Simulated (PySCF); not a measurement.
# What LC-ωPBE and PBE0 cost for C2H12GeN2

C2H12GeN2 (SMILES NN.[CH3][GeH2][CH3]) has 17 atoms, and is taken here as neutral and with spin multiplicity 1. An NMR calculation at the PBE0/pcSseg-1 level (169 basis functions) took 23 s in PySCF, on 1 thread of an Intel Xeon 6975P-C (Granite Rapids). Every run below took under a minute.

Neighbour distances include: Ge–C 1.97 to 1.98 Å, N–N 1.43 Å, Ge–H 1.50 Å, N–H 1.02 Å. No bond of normal length joins C2H8Ge and N2H4, which come within 2.57 Å. NMR calculations, run with PySCF 2.14.0 (with in-house routines). Settings: density fitting. Each one ran with 1 thread of an Intel Xeon 6975P-C (Granite Rapids).

| Method | Basis | Mean C shielding (ppm) | Mean H shielding (ppm) | HOMO–LUMO gap (eV) | Wall time | Notes |
| --- | --- | --- | --- | --- | --- | --- |
| LC-ωPBE | cc-pVDZ (143 functions) | 206.2 | 30.40 | 13.50 | 29 s |  |
| PBE0 | pcSseg-1 (169 functions) | 190.7 | 30.12 | 8.20 | 23 s | also field gradients |

No ratio is drawn from the two times, since the runs differ in settings.

Each time is the wall time of a single run on a host shared with other jobs, which makes it rough. Results belong to these settings; their convergence is not shown here.
